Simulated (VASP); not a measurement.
# How long does r²SCAN take for Au2Tl4P2S7?

The system is a supercell of composition Au2Tl4P2S7. A run at the r²SCAN level (15 atoms, 3×3×2 shifted k mesh) needed 14 min in VASP, with 1 MPI rank on an AMD EPYC (Zen 5).

Cell: 15 atoms, edges of 6.295, 6.860 and 9.471 Å, angles of 87°, 93.5° and 88.9°, 27.17 Å³ per atom. Single point with forces, stress and fields on a grid, computed with VASP 6.6.1. Settings: plane waves to 400 eV with PAW (Au, P, S, Tl_d); a 3×2×2 k mesh; no spin polarisation. PBE took 2.6 min with 1 MPI rank on an AMD EPYC (Zen 5). Result: gap 0.22 eV, pressure 0.0 GPa, largest force 1.566 eV/Å.

The forces show that the atoms are well away from equilibrium.

Another structure of this composition: 15 atoms, edges of 6.555, 6.736 and 9.371 Å, angles of 87.8°, 90.9° and 92.8°, 27.53 Å³ per atom. Single point with forces and stress, computed with VASP 6.6.1. Settings: plane waves to 440 eV with PAW (Au, P, S, Tl_d); a 3×3×2 shifted k mesh; no spin polarisation. r²SCAN took 14 min with 1 MPI rank on an AMD EPYC (Zen 5). Result: gap 0.86 eV, pressure −0.1 GPa, largest force 5.519 eV/Å.

The forces show that the atoms are well away from equilibrium. The time of r²SCAN includes a first step with PBE, which took 3.9 min.

Each step of the r²SCAN run was launched with `mpirun -np 1 vasp_std > vasp.out`.

Each time is the wall time of a single run on a host shared with other jobs, which makes it rough. Gaps lie between the cell's highest filled and lowest empty level on the k mesh. The results hold for the settings shown, and need not be converged.
